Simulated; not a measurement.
Zr4P4: results and run times by method

Zr4P4 has 8 atoms, and is taken here as neutral and with spin multiplicity 5, which need not be its ground state. A run at the MP2/def2-TZVP level (308 basis functions) finished in 53 s, on 4 threads of an Arm Neoverse V2, building on an earlier run. Every run below took under five minutes.

Neighbour distances: Zr–Zr 2.84 to 3.42 Å, Zr–P 2.56 to 2.68 Å, P–P 2.30 Å. Single points, run with an electronic-structure code. Settings: unrestricted; no search from other starts. Hardware for each run: 4 threads of an Arm Neoverse V2.

Method     Basis                      Energy (hartree)  Correlation energy (hartree)  Wall time  Notes
PBE-D4     def2-TZVP (308 functions)  −1553.30989       –                             19 s       core potential; started from an earlier run
B97M-V     def2-TZVP (308 functions)  −1553.52364       –                             84 s       core potential; started from an earlier run
r²SCAN-D4  def2-TZVP (308 functions)  −1553.82473       –                             52 s       core potential; started from an earlier run
HF         STO-3G (144 functions)     −15360.83920      –                             29 s
PBE0-D4    def2-TZVP (308 functions)  −1553.27953       –                             53 s       core potential; started from an earlier run
ωB97X-V    def2-TZVP (308 functions)  −1553.37382       –                             2.5 min    core potential; started from an earlier run
MP2        def2-TZVP (308 functions)  −1551.00648       −1.88236                      53 s       20 frozen orbitals; core potential; started from an earlier run

No ratio to PBE-D4/def2-TZVP is drawn for the higher levels, because of a start from an earlier run. ⟨S²⟩ of the unrestricted determinant reaches 7.16, against 6.00 for a pure spin state.

The MP2/def2-TZVP run was launched with:
    dft run in.yaml --threads 4 --pin off --events-out ev --progress --plain --max-ram 6963MiB

Times are wall-clock times, each measured once on a shared host, where other jobs can slow it. The times of the program are those of a development build of December 2026. Results belong to these settings; their convergence is not shown here.
